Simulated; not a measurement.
Timings for CH6GeN: BLYP, CCSD(T) and more

CH6GeN (SMILES C[N][GeH3]) has 9 atoms, and is taken here as neutral and with spin multiplicity 2. A run at the CCSD(T)/def2-TZVPP level (194 basis functions) needed 3.9 min, on 4 threads of an Arm Neoverse V1. Every run below took under five minutes.

Neighbour distances: Ge–N 1.86 Å, C–N 1.43 Å, Ge–H 1.53 to 1.55 Å, C–H 1.09 to 1.10 Å. Single points, computed with an electronic-structure code. Settings: unrestricted. Each one ran with 4 threads of an Arm Neoverse V1.

Method      Basis                       Energy (hartree)  Correlation energy (hartree)  Dipole (D)  Wall time  Notes
BLYP-D4     def2-TZVPP (194 functions)  −2173.45305       –                             –           2.9 s
revPBE-D4   def2-TZVPP (194 functions)  −2173.25897       –                             –           3.5 s
B97M-V      def2-TZVPP (194 functions)  −2173.03747       –                             –           13 s
r²SCAN-D4   def2-TZVPP (194 functions)  −2173.36835       –                             1.39        7.5 s      also forces
HSE06-D4    def2-TZVPP (194 functions)  −2173.05103       –                             –           6.5 s
PBE0-D4     def2-TZVPP (194 functions)  −2173.05664       –                             –           5.5 s
r²SCANh-D4  def2-TZVPP (194 functions)  −2173.35616       –                             –           9.5 s
B2PLYP      def2-TZVPP (194 functions)  −2172.97494       –                             –           7.5 s      11 frozen orbitals
MP2         def2-QZVPP (383 functions)  −2172.10751       −0.89911                      –           29 s       11 frozen orbitals
RPA@PBE     def2-TZVPP (194 functions)  −2172.14584       −1.04326                      –           5.5 s      11 frozen orbitals
CCSD(T)     def2-TZVPP (194 functions)  −2171.83479       −0.67346                      –           3.9 min    11 frozen orbitals

No ratio to BLYP-D4/def2-TZVPP is drawn for the higher levels, because of different settings or searches for a lower state.

The CCSD(T)/def2-TZVPP run was launched with:
    dft run in.yaml --threads 4 --pin off --events-out ev --progress --plain --max-ram 10444MiB

Each time is the wall time of a single run on a host shared with other jobs, which makes it rough. The program was a development build of December 2026, and later builds may differ in speed. Unless noted, its times include a search for a lower state from other starts. The results hold for the settings shown, and need not be converged.
